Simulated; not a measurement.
The cost of calculations on CuO2

CuO2 has 3 atoms, and is taken here as neutral and with spin multiplicity 4, which need not be its ground state. A run at the RPA@PBE/def2-TZVP level (107 basis functions) took 2.3 s, on 2 threads of an Arm Neoverse V2, building on an earlier run.

Neighbour distances: Cu–O 2.08 Å, O–O 1.26 Å. Single points, run with an electronic-structure code. Settings: unrestricted; no search from other starts; started from an earlier run. Hardware for each run: 2 threads of an Arm Neoverse V2.

Method     Basis                      Energy (hartree)  Correlation energy (hartree)  Wall time  Notes
PBE-D4     def2-TZVP (107 functions)  −1790.49677       –                             1.5 s
revPBE-D4  def2-TZVP (107 functions)  −1790.75069       –                             1.5 s
r²SCAN-D4  def2-TZVP (107 functions)  −1790.80011       –                             3.8 s
HF         STO-3G (28 functions)      −1768.13662       –                             0.85 s
B3LYP-D4   def2-TZVP (107 functions)  −1790.92183       –                             2.1 s
HSE06-D4   def2-TZVP (107 functions)  −1790.45944       –                             2.0 s
ωB97M-V    def2-TZVP (107 functions)  −1790.73169       –                             7.0 s
B2PLYP     def2-TZVP (107 functions)  −1790.47105       –                             3.4 s      11 frozen orbitals
MP2        def2-TZVP (107 functions)  −1789.34924       −0.76563                      1.7 s      11 frozen orbitals
RPA@PBE    def2-TZVP (107 functions)  −1789.69454       −1.22194                      2.3 s      11 frozen orbitals

No ratio to PBE-D4/def2-TZVP is drawn for the higher levels, because of a start from an earlier run.

The RPA@PBE/def2-TZVP run was launched with:
    dft run in.yaml --threads 2 --pin off --events-out ev --progress --plain --max-ram 4352MiB

Times are wall-clock times, each measured once on a host shared with other jobs, which makes it rough. The program was a development build of December 2026, and later builds may differ in speed. Results belong to these settings; their convergence is not shown here.
